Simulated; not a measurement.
# Timings for CH9AsSi: PBE, CCSD(T) and more

CH9AsSi has 12 atoms, and is taken here as neutral and with spin multiplicity 1. A run at the CCSD(T)/def2-TZVPP level (247 basis functions) needed 2.7 min, on 4 threads of an Intel Xeon at 2.5 GHz.

Neighbour distances include: Si–As 2.75 Å, Si–C 2.16 Å, As–H 1.53 Å, Si–H 1.48 to 1.68 Å. The geometry comes from a search for a transition state. Single points, run with an electronic-structure code. Each one ran with 4 threads of an Intel Xeon at 2.5 GHz.

| Method | Basis | Energy (hartree) | Correlation energy (hartree) | HOMO–LUMO gap (eV) | Wall time | Notes |
| --- | --- | --- | --- | --- | --- | --- |
| BLYP-D4 | def2-TZVPP (247 functions) | −2568.80953 | – | – | 4.4 s |  |
| PBE-D4 | def2-TZVPP (247 functions) | −2568.24231 | – | – | 3.9 s |  |
| B97M-V | def2-TZVPP (247 functions) | −2568.30213 | – | – | 12 s |  |
| r²SCAN-D4 | def2-TZVPP (247 functions) | −2568.72829 | – | – | 6.5 s |  |
| HF | STO-3G (41 functions) | −2537.26930 | – | – | 0.40 s |  |
| B3LYP-D4 | def2-TZVPP (247 functions) | −2568.87739 | – | – | 5.5 s |  |
| PBE0-D4 | def2-TZVPP (247 functions) | −2568.34495 | – | 5.15 | 5.5 s |  |
| ωB97M-V | def2-TZVPP (247 functions) | −2568.58164 | – | – | 13 s |  |
| PBE-QIDH | def2-TZVPP (247 functions) | −2567.92157 | – | – | 11 s | 15 frozen orbitals |
| MP2 | def2-QZVPP (486 functions) | −2567.11617 | −0.94737 | – | 50 s | 15 frozen orbitals |
| RPA@PBE | def2-TZVPP (247 functions) | −2567.17197 | −1.11484 | – | 8.5 s | 15 frozen orbitals |
| CCSD(T) | def2-TZVPP (247 functions) | −2566.82730 | −0.71572 | – | 2.7 min | 15 frozen orbitals |

At the same numerical settings on the same kind of machine, PBE-QIDH/def2-TZVPP took about 2.8 times as long as PBE-D4/def2-TZVPP, RPA@PBE/def2-TZVPP about 2.2 times and CCSD(T)/def2-TZVPP about 42 times. No ratio to PBE-D4/def2-TZVPP is drawn for MP2/def2-QZVPP, since the runs differ in settings.

The CCSD(T)/def2-TZVPP run was launched with `dft run in.yaml --threads 4 --pin off --events-out ev --progress --plain --max-ram 9574MiB`.

Each time is the wall time of a single run on a host shared with other jobs, which makes it rough. The program was a development build of December 2026, and later builds may differ in speed. Unless noted, its times include a search for a lower state from other starts. The results hold for the settings shown, and need not be converged.
